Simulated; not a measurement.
# What PBEsol and r²SCAN cost for SbAsH6

The system is a periodic cell of composition SbAsH6. A relaxation of cell and atoms at the r²SCAN+rVV10 level (8 atoms, 6×6×6 k mesh) finished in 2.5 min, on 4 threads of an Intel Xeon at 2.5 GHz (Skylake/Cascade Lake). Every run below took under five minutes.

Starting cell: 8 atoms, edges of 5.329, 5.339 and 5.338 Å, angles of 60.3°, 90° and 60.1°, 13.51 Å³ per atom. Relaxation of cell and atoms, computed with an electronic-structure code. Settings: plane waves to 500 eV with PAW; a 6×6×6 k mesh; no spin polarisation. r²SCAN+rVV10 took 2.5 min on 4 threads of an Intel Xeon at 2.5 GHz (Skylake/Cascade Lake). Result: relaxed volume 13.38 Å³/atom, no gap.

Starting cell: 8 atoms, space group P1, edges of 5.210, 5.228 and 5.214 Å, angles of 61.5°, 89.5° and 60.6°, 13.00 Å³ per atom. Relaxation of cell and atoms, run with an electronic-structure code. Settings: plane waves to 420 eV with PAW; a 4×4×4 k mesh; no spin polarisation. PBEsol took 2.7 min on 4 threads of an Intel Xeon at 2.5 GHz (Skylake/Cascade Lake). Result: relaxed volume 22.83 Å³/atom, gap 3.38 eV.

The r²SCAN+rVV10 run was launched with `dft run input.yaml --threads 4 --pin off --max-ram 4608MiB --backend cpu --events-out ev --progress --plain --runs-dir out`.

Times are wall-clock times, each measured once on a host shared with other jobs, which makes it rough. The program was a development build of December 2026, and later builds may differ in speed. Gaps are read on the k mesh, which can miss the band edges. Results belong to these settings; their convergence is not shown here.
